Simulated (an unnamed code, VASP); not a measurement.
# How long does HSE06 take for Hf7O15Cl?

The system is a supercell of composition Hf7O15Cl with a charge of −3 per cell. A run at the HSE06 level (23 atoms, 1×1×1 shifted k mesh) finished in 13 s in the unnamed code, on 8 threads of an Intel Xeon 6975P-C (Granite Rapids), building on an earlier run.

Cell: 23 atoms, edges of 7.471, 6.784 and 7.336 Å, angles of 63.8°, 65.7° and 61.7°, 12.35 Å³ per atom. Single points with forces, computed with the unnamed code. Settings: a 1×1×1 shifted k mesh; no spin polarisation. Hardware for each run: 8 threads of an Intel Xeon 6975P-C (Granite Rapids).
- PBE (plane waves to 550 eV with PAW (an earlier set)): 2.2 s; gap 4.36 eV, largest force 0.023 eV/Å
- r²SCAN (plane waves to 500 eV with PAW (an earlier set)): 2.7 s; gap 4.83 eV, largest force 0.297 eV/Å
- HSE06 (plane waves to 420 eV with PAW (an earlier set); started from an earlier run; also populations and analysis of states): 13 s; gap 6.01 eV, largest force 0.376 eV/Å

No ratio to PBE is drawn for r²SCAN or HSE06, since the runs differ in settings.

The cell is the same as above. Single points with forces and stress, computed with VASP 6.6.1. Settings: no spin polarisation. Hardware for each run: 1 MPI rank on an Intel Xeon.
- PBE (plane waves to 520 eV with PAW (Cl, Hf_pv, O); 1×1×1 mesh): largest force 0.467 eV/Å
- r²SCAN (plane waves to 580 eV with PAW (Cl, Hf_pv, O); 1×1×1 shifted mesh; symmetry off): largest force 0.450 eV/Å
- HSE06 (plane waves to 520 eV with PAW (Cl, Hf_pv, O); 1×1×1 shifted mesh; PRECFOCK = Fast; symmetry off; also fields on a grid): largest force 0.563 eV/Å

The HSE06 (unnamed code) run was launched with `dft run input.yaml --threads 8 --pin off --max-ram 18841MiB --backend cpu --events-out ev --progress --plain --runs-dir out`.

Each time is the wall time of a single run on a shared host, where other jobs can slow it. The times of the unnamed code are those of a development build of December 2026. Gaps lie between the cell's highest filled and lowest empty level on the k mesh. The 1×1×1 mesh is coarse, and a denser one would cost more. Results belong to these settings; their convergence is not shown here.
